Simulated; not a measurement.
# What wPBEh and MP2 cost for CH7AlOSi

CH7AlOSi has 11 atoms, and is taken here as neutral and with spin multiplicity 3, which need not be its ground state. A run at the MP2/def2-TZVPP level (244 basis functions) needed 56 s, on 2 threads of an Arm Neoverse V1. Every run below took under a minute.

Neighbour distances include: Al–Si 2.45 Å, Al–O 1.97 Å, Al–C 1.95 Å, C–O 1.52 Å. Single points, computed with an electronic-structure code. Settings: unrestricted. Each one ran with 2 threads of an Arm Neoverse V1.

| Method | Basis | Energy (hartree) | Correlation energy (hartree) | Wall time | Notes |
| --- | --- | --- | --- | --- | --- |
| wPBEh | def2-SVP (99 functions) | −648.67357 | – | 6.5 s |  |
| MP2 | def2-TZVPP (244 functions) | −648.48215 | −0.95225 | 56 s | no frozen orbitals; also forces |

No ratio is drawn from the two times, since the runs differ in settings.

The MP2/def2-TZVPP run was launched with `dft run in.yaml --threads 2 --pin off --events-out ev --progress --plain --max-ram 4352MiB`.

Each time is the wall time of a single run on a host shared with other jobs, which makes it rough. The program was a development build of December 2026, and later builds may differ in speed. Unless noted, its times include a search for a lower state from other starts. Results belong to these settings; their convergence is not shown here.
